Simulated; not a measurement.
# Timings for LiSi71N96H: PBE and r²SCAN

The system is a supercell of composition LiSi71N96H with a charge of −1 per cell. A run at the r²SCAN level (169 atoms, 1×1×1 k mesh) finished in 76 s, on 8 threads of an Intel Xeon Platinum 8488C (Sapphire Rapids). Every run below took under ten minutes.

Cell: 169 atoms, edges of 13.273, 13.273 and 11.705 Å, angles of 90°, 90° and 120°, 10.57 Å³ per atom. Single points with forces, run with an electronic-structure code. Settings: spin-polarised; total moment held. Hardware for each run: 8 threads of an Intel Xeon Platinum 8488C (Sapphire Rapids).

| Method | Basis | k mesh | Gap (eV) | Largest force (eV/Å) | Net moment (μB) | Wall time | Notes |
| --- | --- | --- | --- | --- | --- | --- | --- |
| PBE | PAW (an earlier set), 420 eV | 2×2×2 shifted | 0.18 | 0.103 | 1.00 | 7.3 min | started from an earlier run; also populations, field gradients and analysis of states |
| r²SCAN | PAW (an earlier set), 500 eV | 1×1×1 | 0.23 | 0.392 | 1.00 | 76 s |  |

No ratio is drawn from the two times, since the runs differ in settings.

The r²SCAN run was launched with `dft run input.yaml --threads 8 --pin off --max-ram 19783MiB --backend cpu --events-out ev --progress --plain --runs-dir out`.

Each time is the wall time of a single run on a shared host, where other jobs can slow it. The times of the program are those of a development build of December 2026. With spin, its times can include a search for a lower state. Gaps lie between the cell's highest filled and lowest empty level on the k mesh. The results hold for the settings shown, and need not be converged.
